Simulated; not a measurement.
# What HF and r²SCAN cost for SnSiBrCl2

SnSiBrCl2 has 5 atoms, and is taken here with a charge of +1 and with spin multiplicity 1. A run at the r²SCAN-D4/def2-SVP level (112 basis functions) needed 2.4 s, on 2 threads of an Intel Xeon Platinum 8259CL (Cascade Lake). Every run below took under ten seconds.

Neighbour distances: Sn–Br 2.49 Å, Sn–Cl 2.92 Å, Sn–Si 3.04 Å, Si–Cl 1.96 to 2.12 Å. Single points, computed with an electronic-structure code. Each run used 2 threads of an Intel Xeon Platinum 8259CL (Cascade Lake).

| Method | Basis | Energy (hartree) | HOMO–LUMO gap (eV) | Wall time | Notes |
| --- | --- | --- | --- | --- | --- |
| r²SCAN-D4 | def2-SVP (112 functions) | −3997.50802 | 3.10 | 2.4 s | no search from other starts; core potential |
| HF | STO-3G (72 functions) | −9702.67868 | – | 1.1 s |  |

No ratio is drawn from the two times, since the runs differ in settings.

The r²SCAN-D4/def2-SVP run was launched with `dft run input.yaml --threads 2 --pin off --max-ram 4350MiB --events-out events.jsonl --progress --plain --runs-dir runs`.

Each time is the wall time of a single run on a host shared with other jobs, which makes it rough. The times of the program are those of a development build of December 2026. Unless noted, its times include a search for a lower state from other starts. Results belong to these settings; their convergence is not shown here.
